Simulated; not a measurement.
# How long does CCSD(T) take for BeNH2?

BeNH2 has 4 atoms, and is taken here with a charge of +1 and with spin multiplicity 5, which need not be its ground state. A run at the CCSD(T)/def2-QZVPP level (153 basis functions) finished in 7.0 s, on 4 threads of an Arm Neoverse V2.

Neighbour distances: Be–N 1.67 Å, N–H 1.02 Å, Be–H 1.46 Å. Single points, run with an electronic-structure code. Settings: def2-QZVPP (153 functions); unrestricted.

| Method | Energy (hartree) | Correlation energy (hartree) | Wall time | Hardware | Notes |
| --- | --- | --- | --- | --- | --- |
| BLYP | −70.08049 | – | 2.8 s | 1 thread, Arm Neoverse V2 |  |
| PBE | −70.00114 | – | 2.6 s | 1 thread, Arm Neoverse V2 |  |
| B97M-V | −70.10736 | – | 9.0 s | 1 thread, Arm Neoverse V2 |  |
| r²SCAN | −70.07376 | – | 4.7 s | 1 thread, Arm Neoverse V2 |  |
| HF | −69.77960 | – | 1.6 s | 1 thread, Arm Neoverse V2 |  |
| B3LYP | −70.11182 | – | 2.9 s | 1 thread, Arm Neoverse V2 |  |
| PBE0 | −70.01821 | – | 2.6 s | 1 thread, Arm Neoverse V2 |  |
| ωB97M-V | −70.06098 | – | 10 s | 1 thread, Arm Neoverse V2 |  |
| B2PLYP | −70.04650 | – | 4.8 s | 1 thread, Arm Neoverse V2 | 2 frozen orbitals |
| CCSD(T) | −69.95499 | −0.17539 | 7.0 s | 4 threads, Arm Neoverse V2 | 2 frozen orbitals |

No ratio to PBE is drawn for the higher levels, because of different hardware or searches for a lower state.

The CCSD(T) run was launched with `dft run in.yaml --threads 4 --pin off --events-out ev --progress --plain --max-ram 9574MiB`.

Times are wall-clock times, each measured once on a host shared with other jobs, which makes it rough. The times of the program are those of a development build of December 2026. Unless noted, its times include a search for a lower state from other starts. The results hold for the settings shown, and need not be converged.
